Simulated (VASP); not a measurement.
# The cost of calculations on TiNbTe3

The system is a crystal of composition TiNbTe3. A run at the r²SCAN level (10 atoms, 6×6×6 k mesh) needed 59 min in VASP, with 1 MPI rank on an AMD EPYC (Zen 5).

Cell: 10 atoms, space group R-3, edges of 7.420 Å, angles of 55.5°, 25.86 Å³ per atom. Single points with forces and stress, run with VASP 6.6.1. Settings: a 6×6×6 k mesh; no spin polarisation. Each run used 1 MPI rank on an AMD EPYC (Zen 5).
- PBE (plane waves to 500 eV with PAW (Nb_sv, Te, Ti_sv)): 11 min; no gap, pressure −0.1 GPa, largest force 0.012 eV/Å
- r²SCAN (plane waves to 550 eV with PAW (Nb_sv, Te, Ti_sv)): 59 min; no gap, pressure −0.3 GPa, largest force 0.152 eV/Å

No cost ratio is given, since the runs differ in settings. The time of r²SCAN includes a first step with PBE, which took 14 min.

Each step of the r²SCAN run was launched with `mpirun -np 1 vasp_std > vasp.out`.

Each time is the wall time of a single run on a host shared with other jobs, which makes it rough. Results belong to these settings; their convergence is not shown here.
